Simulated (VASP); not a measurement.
# How long does r²SCAN take for ZrCrAu2O3?

The system is a crystal of composition ZrCrAu2O3. A run at the r²SCAN level (7 atoms, 10×10×4 k mesh) took 59 min in VASP, with 1 MPI rank on an AMD EPYC (Zen 5).

Cell: 7 atoms, space group P4/mmm, edges of 3.374, 3.374 and 10.918 Å, angles of 90°, 17.75 Å³ per atom. Single points with forces, stress and populations, computed with VASP 6.6.1. Settings: a 10×10×4 k mesh; spin-polarised. Each run used 1 MPI rank on an AMD EPYC (Zen 5).
- PBE (plane waves to 600 eV with PAW (Au, Cr_pv, O, Zr_sv); also fields on a grid): 16 min; no gap, pressure 0.1 GPa, largest force 0.001 eV/Å, net moment 1.59 μB
- r²SCAN (plane waves to 660 eV with PAW (Au, Cr_pv, O, Zr_sv)): 59 min; no gap, pressure −1.7 GPa, largest force 0.040 eV/Å, net moment 1.69 μB

No cost ratio is given, since the runs differ in settings. The time of r²SCAN includes a first step with PBE, which took 15 min.

Each step of the r²SCAN run was launched with `mpirun -np 1 vasp_std > vasp.out`.

Times are wall-clock times, each measured once on a host shared with other jobs, which makes it rough. Results belong to these settings; their convergence is not shown here.
